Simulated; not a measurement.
# The cost of calculations on CH4BBrF2

CH4BBrF2 has 9 atoms, and is taken here as neutral and with spin multiplicity 1. A run at the CCSD(T)/def2-TZVPP level (228 basis functions) finished in 2.8 min, on 8 threads of an Arm Neoverse N1. Every run below took under five minutes.

Neighbour distances include: B–Br 2.33 Å, B–F 1.33 Å, B–C 1.72 Å, Br–H 1.74 Å. The geometry comes from a search for a transition state. Single points, computed with an electronic-structure code. Each one ran with 8 threads of an Arm Neoverse N1.

| Method | Basis | Energy (hartree) | Correlation energy (hartree) | HOMO–LUMO gap (eV) | Wall time | Notes |
| --- | --- | --- | --- | --- | --- | --- |
| BLYP-D4 | def2-TZVPP (228 functions) | −2839.39168 | – | – | 1.8 s |  |
| PBE-D4 | def2-TZVPP (228 functions) | −2838.74294 | – | – | 1.8 s |  |
| B97M-V | def2-TZVPP (228 functions) | −2838.88550 | – | – | 8.5 s |  |
| r²SCAN-D4 | def2-TZVPP (228 functions) | −2839.27706 | – | – | 3.7 s |  |
| HF | STO-3G (42 functions) | −2804.84450 | – | – | 0.15 s |  |
| B3LYP-D4 | def2-TZVPP (228 functions) | −2839.45197 | – | – | 2.4 s |  |
| PBE0-D4 | def2-TZVPP (228 functions) | −2838.84067 | – | 8.10 | 2.7 s |  |
| ωB97M-V | def2-TZVPP (228 functions) | −2839.17405 | – | – | 7.5 s |  |
| PBE-QIDH | def2-TZVPP (228 functions) | −2838.49399 | – | – | 4.7 s | 13 frozen orbitals |
| MP2 | def2-QZVPP (437 functions) | −2837.89088 | −1.47718 | – | 17 s | 13 frozen orbitals |
| RPA@PBE | def2-TZVPP (228 functions) | −2837.95960 | −1.67038 | – | 4.3 s | 13 frozen orbitals |
| CCSD(T) | def2-TZVPP (228 functions) | −2837.50069 | −1.14827 | – | 2.8 min | 13 frozen orbitals |

At the same numerical settings on the same kind of machine, PBE-QIDH/def2-TZVPP took about 2.7 times as long as PBE-D4/def2-TZVPP, RPA@PBE/def2-TZVPP about 2.5 times and CCSD(T)/def2-TZVPP about 94 times. No ratio to PBE-D4/def2-TZVPP is drawn for MP2/def2-QZVPP, since the runs differ in settings.

The CCSD(T)/def2-TZVPP run was launched with `dft run in.yaml --threads 8 --pin off --events-out ev --progress --plain --max-ram 19148MiB`.

Times are wall-clock times, each measured once on a host shared with other jobs, which makes it rough. The times of the program are those of a development build of December 2026. Unless noted, its times include a search for a lower state from other starts. The results hold for the settings shown, and need not be converged.
